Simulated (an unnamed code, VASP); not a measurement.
# The cost of calculations on NbSnSb3

The system is a crystal of composition NbSnSb3. A relaxation of cell and atoms at the r²SCAN+rVV10 level (10 atoms, 4×4×4 k mesh) took 2.8 min in the unnamed code, on 4 threads of an Arm Neoverse V1.

Starting cell: 10 atoms, space group R3c, edges of 7.057 Å, angles of 63.9°, 27.01 Å³ per atom. Relaxation of cell and atoms, computed with the unnamed code. Settings: plane waves to 500 eV with PAW; a 4×4×4 k mesh; no spin polarisation. r²SCAN+rVV10 took 2.8 min on 4 threads of an Arm Neoverse V1. Result: relaxed volume 27.56 Å³/atom, no gap.

The cell is the same as at the start above. Single point with forces and stress, computed with VASP 6.6.1. Settings: plane waves to 500 eV with PAW (Nb_sv, Sb, Sn_d); a 4×4×4 k mesh; no spin polarisation; PBEsol. Result: no gap, pressure −0.1 GPa, largest force 0.013 eV/Å.

The r²SCAN+rVV10 run was launched with `dft run input.yaml --threads 4 --pin off --max-ram 4608MiB --backend cpu --events-out ev --progress --plain --runs-dir out`.

Each time is the wall time of a single run on a shared host, where other jobs can slow it. The unnamed code was a development build of December 2026, and later builds may differ in speed. The results hold for the settings shown, and need not be converged.
